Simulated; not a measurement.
# The cost of calculations on GeOF

GeOF has 3 atoms, and is taken here as neutral and with spin multiplicity 2. A run at the CCSDT(Q)/cc-pVDZ level (55 basis functions) took 1.7 min, on 1 thread of an Arm Neoverse V2.

Neighbour distances: Ge–F 1.74 Å, Ge–O 1.87 Å. Single points, computed with an electronic-structure code.

| Method | Basis | Energy (hartree) | Correlation energy (hartree) | Dipole (D) | Wall time | Hardware | Notes |
| --- | --- | --- | --- | --- | --- | --- | --- |
| LDA | cc-pVDZ (55 functions) | −2247.68324 | – | – | 2.8 s | 1 thread, Arm Neoverse V2 | unrestricted |
| PBE | cc-pVDZ (55 functions) | −2251.53880 | – | – | 6.0 s | 1 thread, Arm Neoverse V2 | unrestricted |
| r²SCAN | cc-pVDZ (55 functions) | −2251.92891 | – | 1.77 | 8.5 s | 1 thread, Arm Neoverse V2 | unrestricted; also forces |
| HF | cc-pVDZ (55 functions) | −2249.63384 | – | – | 3.7 s | 1 thread, Arm Neoverse V2 | unrestricted |
| B3LYP | cc-pVDZ (55 functions) | −2252.06081 | – | – | 2.9 s | 1 thread, Arm Neoverse V2 | unrestricted |
| CAM-B3LYP | cc-pVDZ (55 functions) | −2252.08586 | – | – | 4.0 s | 1 thread, Arm Neoverse V2 | unrestricted |
| ωB97M-V | cc-pVDZ (55 functions) | −2251.85819 | – | 1.62 | 16 s | 1 thread, Arm Neoverse V2 | unrestricted; also forces |
| B2PLYP | cc-pVDZ (55 functions) | −2251.46737 | – | – | 6.5 s | 1 thread, Arm Neoverse V2 | 16 frozen orbitals; unrestricted |
| MP2 | def2-SVP (60 functions) | −2266.92008 | −0.40769 | – | 4.8 s | 1 thread, Arm Neoverse V2 | 16 frozen orbitals; unrestricted; scalar-relativistic |
| RPA@PBE | cc-pVDZ (55 functions) | −2250.24035 | −0.68824 | – | 8.5 s | 1 thread, Arm Neoverse V2 | 16 frozen orbitals; unrestricted |
| CCSD(T) | cc-pVDZ (55 functions) | −2250.07617 | −0.44676 | – | 12 s | 1 thread, Arm Neoverse V2 | 16 frozen orbitals; restricted open-shell; density fitting |
| CCSD(T) | def2-TZVPP (110 functions) | −2250.31667 | −0.57852 | – | 29 s | 1 × NVIDIA H100 + 2 threads, AMD EPYC 7R13 (Zen 3) | 16 frozen orbitals; restricted open-shell |
| CCSDT(Q) | cc-pVDZ (55 functions) | −2250.08041 | −0.44656 | – | 1.7 min | 1 thread, Arm Neoverse V2 | 16 frozen orbitals; unrestricted |

No ratio to PBE/cc-pVDZ is drawn for the higher levels, because of different hardware or settings or searches for a lower state. The T1 diagnostic reaches 0.065, so coupled cluster is less dependable here than usual.

The CCSDT(Q)/cc-pVDZ run was launched with `dft run in.yaml --threads 1 --pin off --events-out ev --progress --plain --max-ram 2393MiB`.

Each time is the wall time of a single run on a shared host, where other jobs can slow it. Other jobs may have used the GPU too. The times of the program are those of a development build of December 2026. Unless noted, its times include a search for a lower state from other starts. The results hold for the settings shown, and need not be converged.
